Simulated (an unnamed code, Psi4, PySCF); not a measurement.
The cost of calculations on NaF

NaF (SMILES [F][Na]) has 2 atoms, and is taken here as neutral and with spin multiplicity 1. A run at the CCSD(T)/def2-QZVPPD level (124 basis functions) needed 3.9 s in the unnamed code, on 1 thread of an Intel Xeon Platinum 8488C (Sapphire Rapids).

Neighbour distances: Na–F 1.92 Å. Single points, run with the unnamed code.

Method    Basis                        Energy (hartree)  Correlation energy (hartree)  HOMO–LUMO gap (eV)  Wall time  Hardware                                               Notes
SVWN5     cc-pVTZ (64 functions)       −260.74166        –                             3.26                1.1 s      1 thread, Arm Neoverse V2
revPBE    cc-pVTZ (64 functions)       −262.14265        –                             2.76                1.8 s      1 thread, Arm Neoverse V2
r²SCAN    cc-pVTZ (64 functions)       −262.14665        –                             3.87                3.3 s      1 thread, Arm Neoverse V2
HF        cc-pVTZ (64 functions)       −261.36734        –                             11.22               0.44 s     1 thread, Arm Neoverse V2
BHLYP     cc-pVTZ (64 functions)       −262.17073        –                             7.29                1.9 s      1 thread, Arm Neoverse V2
HSE06     cc-pVTZ (64 functions)       −262.00882        –                             4.51                2.1 s      1 thread, Arm Neoverse V2
ωB97M-V   cc-pVTZ (64 functions)       −262.17784        –                             8.36                20 s       1 thread, Arm Neoverse V2
PBE-QIDH  cc-pVTZ (64 functions)       −261.91871        –                             –                   2.6 s      1 thread, Arm Neoverse V2                              2 frozen orbitals
MP2       cc-pVTZ (64 functions)       −261.65664        −0.28931                      –                   0.48 s     1 thread, Arm Neoverse V2                              2 frozen orbitals
RPA@PBE0  cc-pVTZ (64 functions)       −261.75516        −0.39681                      –                   3.3 s      1 thread, Arm Neoverse V2                              2 frozen orbitals
CCSD(T)   cc-pVTZ (64 functions)       −261.66190        −0.29456                      –                   1.6 s      1 thread, Arm Neoverse V2                              2 frozen orbitals
CCSD(T)   def2-QZVPPD (124 functions)  −261.88772        −0.50638                      –                   3.9 s      1 thread, Intel Xeon Platinum 8488C (Sapphire Rapids)  2 frozen orbitals
CCSDT     STO-3G (14 functions)        −257.87924        −0.06194                      –                   0.39 s     1 thread, Arm Neoverse V1                              2 frozen orbitals
CCSDT(Q)  STO-3G (14 functions)        −257.87928        −0.06198                      –                   0.65 s     1 thread, Arm Neoverse V1                              2 frozen orbitals
CCSDTQ    STO-3G (14 functions)        −257.87923        −0.06193                      –                   11 s       1 thread, Arm Neoverse V1                              2 frozen orbitals
full CI   STO-3G (14 functions)        −257.87921        –                             –                   0.89 s     1 thread, Arm Neoverse V1                              2 frozen orbitals

On like hardware and at like settings, ωB97M-V/cc-pVTZ took about 19 times as long as SVWN5/cc-pVTZ, PBE-QIDH/cc-pVTZ about 2.4 times and RPA@PBE0/cc-pVTZ about 3.1 times. No ratio to SVWN5/cc-pVTZ is drawn for some of the others, because of different hardware or settings or a very short run. MP2/cc-pVTZ gives 98 % of the correlation energy of CCSD(T)/cc-pVTZ.

Neighbour distances at the start: Na–F 1.92 Å. Geometry optimisations, run with the unnamed code.

Method     Basis                      Energy (hartree)  Correlation energy (hartree)  Dipole (D)  Wall time  Hardware                         Notes
PBE-D4     def2-TZVPP (63 functions)  −262.00933        –                             7.58        1.2 s      1 thread, AMD EPYC 9R45 (Zen 5)
r²SCAN-D4  def2-TZVPP (63 functions)  −262.14769        –                             7.89        1.7 s      1 thread, AMD EPYC 9R45 (Zen 5)
B3LYP-D4   def2-TZVPP (63 functions)  −262.23556        –                             7.82        1.2 s      1 thread, AMD EPYC 9R45 (Zen 5)
B2PLYP     def2-TZVPP (63 functions)  −262.10031        –                             –           3.0 s      1 thread, AMD EPYC 9R45 (Zen 5)  2 frozen orbitals
MP2        def2-TZVPP (63 functions)  −261.80668        −0.43775                      –           4.5 s      1 thread, Arm Neoverse N1        2 frozen orbitals
CCSD(T)    cc-pV(T+d)Z                −261.69297        −0.32370                      –           13 s       2 threads, Arm Neoverse V2       2 frozen orbitals

No ratio to PBE-D4/def2-TZVPP is drawn for the higher levels, because of different hardware or settings or possibly different numbers of steps.

Another geometry was used too. Neighbour distances: Na–F 1.93 Å. Single points, run with PySCF 2.14.0. Each run used 1 thread of an Intel Xeon at 2.5 GHz (Skylake/Cascade Lake).

Method       Basis                           Energy (hartree)  Correlation energy (hartree)  HOMO–LUMO gap (eV)  Notes
G₀W₀@PW6B95  aug-pcseg-1 (37 functions)      –                 –                             8.67                density fitting with def2-universal-jkfit
CCSD(T)      jul-cc-pV(T+d)Z (96 functions)  −261.67857        −0.30809                      –                   2 frozen orbitals

The GW gap is that between quasiparticle levels.

Neighbour distances: Na–F 1.92 Å. Single points, computed with Psi4 1.11. Settings: cc-pVTZ (64 functions).

Method   Energy (hartree)  Correlation energy (hartree)  HOMO–LUMO gap (eV)  Dipole (D)  Notes
PBE      −262.00735        –                             2.92                7.58        also forces
r²SCAN   −262.14663        –                             3.87                7.92        also forces
HF       −261.36734        –                             11.22               8.37
B3LYP    −262.23339        –                             4.67                7.85        also forces
B2PLYP   −262.05395        –                             –                   –           2 frozen orbitals; density fitting for correlation
MP2      −261.65664        −0.28931                      –                   –           2 frozen orbitals
MP3      −261.64956        −0.28222                      –                   –           2 frozen orbitals
CCSD(T)  −261.66190        −0.29456                      –                   –           2 frozen orbitals

MP2 gives 98 % of the correlation energy of CCSD(T).

The CCSD(T)/def2-QZVPPD run was launched with:
    dft run job.yaml --threads 1 --pin off --max-ram 3480MiB --events-out events.jsonl --progress --plain --runs-dir runs

Each time is the wall time of a single run on a shared host, where other jobs can slow it. The times of the unnamed code are those of a development build of December 2026. Unless noted, its times include a search for a lower state from other starts. The results hold for the settings shown, and need not be converged.
